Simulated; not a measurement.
# As3H3 at 3 levels of theory: results, times and hardware

As3H3 has 6 atoms, and is taken here with a charge of +1 and with spin multiplicity 2. A run at the PBE0-D4/def2-TZVP level (162 basis functions) took 7.0 s, on 4 threads of an Intel Xeon Platinum 8259CL (Cascade Lake), building on an earlier run.

Neighbour distances: As–As 2.47 to 2.49 Å, As–H 1.54 to 1.55 Å. Single points, computed with an electronic-structure code. Settings: def2-TZVP (162 functions); unrestricted; no search from other starts; started from an earlier run. Each run used 4 threads of an Intel Xeon Platinum 8259CL (Cascade Lake).
- PBE-D4: 3.8 s; energy −6708.13813 hartree
- r²SCAN-D4: 11 s; energy −6709.10654 hartree
- PBE0-D4: 7.0 s; energy −6708.32240 hartree

No ratio to PBE-D4 is drawn for r²SCAN-D4 or PBE0-D4, because of a start from an earlier run.

The PBE0-D4 run was launched with `dft run in.yaml --threads 4 --pin off --events-out ev --progress --plain --max-ram 3916MiB`.

Times are wall-clock times, each measured once on a host shared with other jobs, which makes it rough. The program was a development build of December 2026, and later builds may differ in speed. The results hold for the settings shown, and need not be converged.
